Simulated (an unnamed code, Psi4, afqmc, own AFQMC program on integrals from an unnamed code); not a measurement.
# How long does AFQMC/HF take for GeH3O?

GeH3O (SMILES [OH][GeH2]) has 5 atoms, and is taken here as neutral and with spin multiplicity 2. A run at the AFQMC/HF/cc-pVDZ level (56 basis functions) took 11 min in afqmc, on 1 thread of an Arm Neoverse N1, building on an earlier run.

Neighbour distances: Ge–O 1.79 Å, Ge–H 1.55 to 1.56 Å, O–H 0.96 Å. Single points, run with the unnamed code. Settings: STO-3G (26 functions); unrestricted. Each run used 1 thread of an Arm Neoverse V1.

| Method | Energy (hartree) | Correlation energy (hartree) | Notes |
| --- | --- | --- | --- |
| BLYP | −2128.83489 | – |  |
| PBE | −2128.49403 | – |  |
| r²SCAN | −2129.00653 | – |  |
| HF | −2127.28845 | – |  |
| B3LYP | −2128.94646 | – |  |
| HSE06 | −2128.66741 | – |  |
| PBE0 | −2128.67370 | – |  |
| B2PLYP | −2128.52155 | – | 10 frozen orbitals |
| MP2 | −2127.35756 | −0.06911 | 10 frozen orbitals |
| RPA@PBE | −2127.42341 | −0.21147 | 10 frozen orbitals |
| CCSD(T) | −2127.38469 | −0.09624 | 10 frozen orbitals |
| CCSDT | −2127.38540 | −0.09695 | 10 frozen orbitals |
| CCSDT(Q) | −2127.38540 | −0.09695 | 10 frozen orbitals |
| full CI | −2127.38535 | – | 10 frozen orbitals |

No ratio to PBE is drawn for the higher levels, because of different settings or searches for a lower state. CCSDT(Q) lies 0.71 millihartree below CCSD(T).

Neighbour distances: Ge–O 1.79 Å, Ge–H 1.55 to 1.56 Å, O–H 0.96 Å. The geometry need not be a minimum. Single point, run with afqmc (an in-house AFQMC program). Settings: cc-pVDZ (56 functions); unrestricted; 13 correlated electrons; integrals made beforehand. AFQMC/HF (phaseless, with the HF trial state; statistical error 5.08 millihartree) took 11 min on 1 thread of an Arm Neoverse N1. Result: energy −2152.23698 hartree.

Neighbour distances: Ge–O 1.79 Å, Ge–H 1.55 to 1.56 Å, O–H 0.96 Å. Single points, run with Psi4 1.11. Settings: cc-pVTZ (115 functions); unrestricted.

| Method | Energy (hartree) | Correlation energy (hartree) | Dipole (D) | Notes |
| --- | --- | --- | --- | --- |
| PBE | −2153.67120 | – | 1.24 |  |
| M06-L | −2154.00069 | – | 1.27 |  |
| HF | −2152.02914 | – | 1.61 | also forces |
| PBE0 | −2153.72561 | – | 1.34 | also forces |
| MP2 | −2152.45799 | −0.42885 | – | 10 frozen orbitals |

No ratio to PBE is drawn for M06-L, PBE0 or MP2, since the runs differ in hardware and settings.

The AFQMC/HF/cc-pVDZ run was launched with `afqmc ham --method phaseless --trial hf --walkers 120 --populations 1 --least-time 40 --time-step 0.005 --steps-per-block 20 --equilibration-blocks 160 --max-blocks 600 --target-error 0.00258 --factor-cut 1e-05 --start spin_pure --seed 8453 --taylor-order 6`.

Times are wall-clock times, each measured once on a host shared with other jobs, which makes it rough. Results belong to these settings; their convergence is not shown here.
